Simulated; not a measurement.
# Timings for CCl3F: PBE0 and CCSD

CCl3F has 5 atoms, and is taken here with a charge of −1 and with spin multiplicity 2. A run at the CCSD/pcseg-2 level (162 basis functions) took 3.3 min, on 4 threads of an Arm Neoverse V1. Every run below took under five minutes.

Neighbour distances: C–Cl 1.76 Å, C–F 1.33 Å. Single point, run with an electronic-structure code. Settings: pcseg-2 (162 functions); unrestricted. CCSD (17 frozen orbitals) took 3.3 min on 4 threads of an Arm Neoverse V1. Result: energy −1516.79233 hartree, correlation energy −1.00106 hartree.

Another geometry was used too. Neighbour distances: C–Cl 1.79 Å, C–F 1.34 Å. Single point, computed with an electronic-structure code. Settings: def2-TZVPD (215 functions); unrestricted; no search from other starts. PBE0 took 14 s on 1 thread of an Arm Neoverse V1. Result: energy −1518.04063 hartree.

The CCSD/pcseg-2 run was launched with `dft run in.yaml --threads 4 --pin off --events-out ev --progress --plain --max-ram 10444MiB`.

Each time is the wall time of a single run on a shared host, where other jobs can slow it. The times of the program are those of a development build of December 2026. Unless noted, its times include a search for a lower state from other starts. The results hold for the settings shown, and need not be converged.
